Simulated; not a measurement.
# The cost of calculations on Ge2Te4

Ge2Te4 has 6 atoms, and is taken here with a charge of +1 and with spin multiplicity 2. A run at the PBE0-D4/def2-SVP level (168 basis functions) finished in 25 s, on 4 threads of an Arm Neoverse V2. Every run below took under a minute.

Neighbour distances: Te–Te 2.75 Å, Ge–Te 2.40 to 2.59 Å. Single points, run with an electronic-structure code. Settings: def2-SVP (168 functions); unrestricted; no search from other starts; core potential. Each one ran with 4 threads of an Arm Neoverse V2.

| Method | Energy (hartree) | Wall time | Notes |
| --- | --- | --- | --- |
| BLYP-D4 | −5225.43703 | 15 s | started from an earlier run |
| PBE-D4 | −5224.85785 | 15 s | started from an earlier run |
| PBE0-D4 | −5225.00606 | 25 s |  |

No ratio to PBE-D4 is drawn for PBE0-D4, since the runs differ in settings.

The PBE0-D4 run was launched with `dft run in.yaml --threads 4 --pin off --events-out ev --progress --plain --max-ram 4787MiB`.

Each time is the wall time of a single run on a shared host, where other jobs can slow it. The times of the program are those of a development build of December 2026. Results belong to these settings; their convergence is not shown here.
